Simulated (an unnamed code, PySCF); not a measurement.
# The cost of calculations on C3H6BN

C3H6BN (SMILES [BH3-][N+]#CC=C) has 11 atoms, and is taken here as neutral and with spin multiplicity 1.

Neighbour distances include: C–N 1.16 Å, C–C 1.33 to 1.40 Å, B–N 1.45 Å, C–H 1.08 Å. Single points, run with the unnamed code. Each run used 2 threads of an Intel Xeon at 2.7 GHz.

| Method | Basis | Energy (hartree) | Wall time | Notes |
| --- | --- | --- | --- | --- |
| r²SCAN-D4 | def2-SVP (100 functions) | −197.19826 | 2.0 s | no search from other starts |
| HF | STO-3G (31 functions) | −193.72038 | 0.21 s |  |

No ratio is drawn from the two times, since the runs differ in settings.

Another geometry was used too. Neighbour distances include: C–N 1.16 Å, B–N 1.45 Å, C–C 1.33 to 1.40 Å, C–H 1.08 Å. NMR calculation with field gradients and fields on a grid, computed with PySCF 2.14.0 (with in-house routines). Settings: pcSseg-1 (115 functions); density fitting; PBE0. Result: mean C shielding 61.6 ppm, mean H shielding 27.42 ppm, HOMO–LUMO gap 5.06 eV.

The r²SCAN-D4/def2-SVP run was launched with `dft run input.yaml --threads 2 --pin off --max-ram 4350MiB --events-out events.jsonl --progress --plain --runs-dir runs`.

Times are wall-clock times, each measured once on a shared host, where other jobs can slow it. The unnamed code was a development build of December 2026, and later builds may differ in speed. Unless noted, its times include a search for a lower state from other starts. The results hold for the settings shown, and need not be converged.
